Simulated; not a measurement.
# TiH4SeO3 at 2 levels of theory: results, times and hardware

TiH4SeO3 has 9 atoms, and is taken here as neutral and with spin multiplicity 1. A run at the r²SCAN-D4/def2-SVP level (125 basis functions) needed 2.6 s, on 2 threads of an AMD EPYC 7B13 (Zen 3).

Neighbour distances include: Ti–Se 2.83 Å, Se–O 1.77 Å, Ti–O 1.70 to 1.79 Å, Se–H 1.49 Å. Single points, computed with an electronic-structure code. Each one ran with 2 threads of an AMD EPYC 7B13 (Zen 3).

| Method | Basis | Energy (hartree) | HOMO–LUMO gap (eV) | Wall time | Notes |
| --- | --- | --- | --- | --- | --- |
| r²SCAN-D4 | def2-SVP (125 functions) | −3478.49001 | 3.52 | 2.6 s | no search from other starts |
| HF | STO-3G (55 functions) | −3437.42722 | – | 0.52 s |  |

No ratio is drawn from the two times, since the runs differ in settings.

The r²SCAN-D4/def2-SVP run was launched with `dft run input.yaml --threads 2 --pin off --max-ram 5220MiB --events-out events.jsonl --progress --plain --runs-dir runs`.

Times are wall-clock times, each measured once on a host shared with other jobs, which makes it rough. The program was a development build of December 2026, and later builds may differ in speed. Unless noted, its times include a search for a lower state from other starts. The results hold for the settings shown, and need not be converged.
